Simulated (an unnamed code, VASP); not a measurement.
# LiNbP at 2 levels of theory: results, times and hardware

The system is a crystal of composition LiNbP. A run at the r²SCAN level (6 atoms, 4×4×3 k mesh) took 3.6 s in the unnamed code, on 1 thread of an Intel Xeon 6975P-C (Granite Rapids).

Starting cell: 6 atoms, space group P4/nmm, edges of 3.881, 3.881 and 6.472 Å, angles of 90°, 16.25 Å³ per atom. Relaxation of the atoms, computed with VASP 6.6.1. Settings: plane waves to 650 eV with PAW (Li_sv, Nb_sv, P); a 7×7×4 k mesh; no spin polarisation; PBE, with 1 MPI rank on an AMD EPYC (Zen 5). Result: no gap.

Another cell: 6 atoms, space group P4/nmm, edges of 4.290, 4.290 and 6.218 Å, angles of 90°, 19.07 Å³ per atom. Single point with forces and stress, run with the unnamed code. Settings: plane waves to 500 eV with PAW; a 4×4×3 k mesh; no spin polarisation. r²SCAN took 3.6 s on 1 thread of an Intel Xeon 6975P-C (Granite Rapids). Result: no gap, pressure −9.1 GPa, largest force 0.402 eV/Å.

The r²SCAN run was launched with `dft run input.yaml --threads 1 --pin off --max-ram 2560MiB --backend cpu --events-out ev --progress --plain --runs-dir out`.

Times are wall-clock times, each measured once on a shared host, where other jobs can slow it. The times of the unnamed code are those of a development build of December 2026. The results hold for the settings shown, and need not be converged.
